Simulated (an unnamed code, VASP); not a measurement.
# TiCu2In: results and run times by method

The system is a crystal of composition TiCu2In. A relaxation of cell and atoms at the r²SCAN level (4 atoms, 12×12×12 k mesh) took 56 s in the unnamed code, on 1 thread of an Intel Xeon 6975P-C (Granite Rapids).

Starting cell: 4 atoms, space group Fm-3m, edges of 4.429 Å, angles of 60°, 15.36 Å³ per atom. Relaxation of cell and atoms, run with the unnamed code. Settings: plane waves to 500 eV with PAW; a 12×12×12 k mesh; no spin polarisation. r²SCAN took 56 s on 1 thread of an Intel Xeon 6975P-C (Granite Rapids). Result: relaxed volume 14.89 Å³/atom, no gap.

The cell is the same as at the start above. Single point, run with VASP 6.6.1. Settings: plane waves to 600 eV with PAW (Cu, In_d, Ti_sv); a 6×6×6 k mesh; no spin polarisation; PBE, with 1 MPI rank on an AMD EPYC 9R14 (Zen 4). Result: no gap, pressure 0.3 GPa.

The r²SCAN run was launched with `dft run input.yaml --threads 1 --pin off --max-ram 2560MiB --backend cpu --events-out ev --progress --plain --runs-dir out`.

Times are wall-clock times, each measured once on a host shared with other jobs, which makes it rough. The unnamed code was a development build of December 2026, and later builds may differ in speed. The results hold for the settings shown, and need not be converged.
